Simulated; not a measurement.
# Timings for C5H8O: PBE, CCSD(T) and more

C5H8O (SMILES C=C=C(C)OC) has 14 atoms, and is taken here as neutral and with spin multiplicity 1. A run at the CCSD(T)/def2-TZVPP level (298 basis functions) needed 9.2 min, on 4 threads of an Intel Xeon Platinum 8488C (Sapphire Rapids). Every run below took under ten minutes.

Neighbour distances: C–O 1.37 to 1.41 Å, C–C 1.30 to 1.50 Å, C–H 1.09 to 1.10 Å. Single points, run with an electronic-structure code. Hardware for each run: 4 threads of an Intel Xeon Platinum 8488C (Sapphire Rapids).

| Method | Basis | Energy (hartree) | Correlation energy (hartree) | HOMO–LUMO gap (eV) | Dipole (D) | Wall time | Notes |
| --- | --- | --- | --- | --- | --- | --- | --- |
| PBE-D4 | def2-TZVPP (298 functions) | −270.25707 | – | 4.44 | 1.49 | 2.6 s | also forces |
| r²SCAN-D4 | def2-TZVPP (298 functions) | −270.43579 | – | 4.89 | 1.54 | 4.6 s | also forces |
| B3LYP-D4 | def2-TZVPP (298 functions) | −270.61940 | – | 6.27 | 1.55 | 6.5 s | also forces |
| PBE0-D4 | def2-TZVPP (298 functions) | −270.27708 | – | 6.70 | – | 3.8 s |  |
| ωB97X-V | def2-TZVPP (298 functions) | −270.50745 | – | 11.26 | – | 7.5 s |  |
| B2PLYP | def2-TZVPP (298 functions) | −270.36076 | – | – | – | 7.0 s | 6 frozen orbitals |
| MP2 | def2-QZVPP (582 functions) | −270.01730 | −1.12468 | – | – | 36 s | 6 frozen orbitals |
| CCSD(T) | def2-TZVPP (298 functions) | −270.02761 | −1.14718 | – | – | 9.2 min | 6 frozen orbitals |

At the same numerical settings on the same kind of machine, r²SCAN-D4/def2-TZVPP took about 1.8 times as long as PBE-D4/def2-TZVPP, and B3LYP-D4/def2-TZVPP about 2.5 times. No ratio to PBE-D4/def2-TZVPP is drawn for the other higher levels, since the runs differ in settings.

The CCSD(T)/def2-TZVPP run was launched with `dft run in.yaml --threads 4 --pin off --events-out ev --progress --plain --max-ram 10444MiB`.

Each time is the wall time of a single run on a host shared with other jobs, which makes it rough. The times of the program are those of a development build of December 2026. Unless noted, its times include a search for a lower state from other starts. The results hold for the settings shown, and need not be converged.
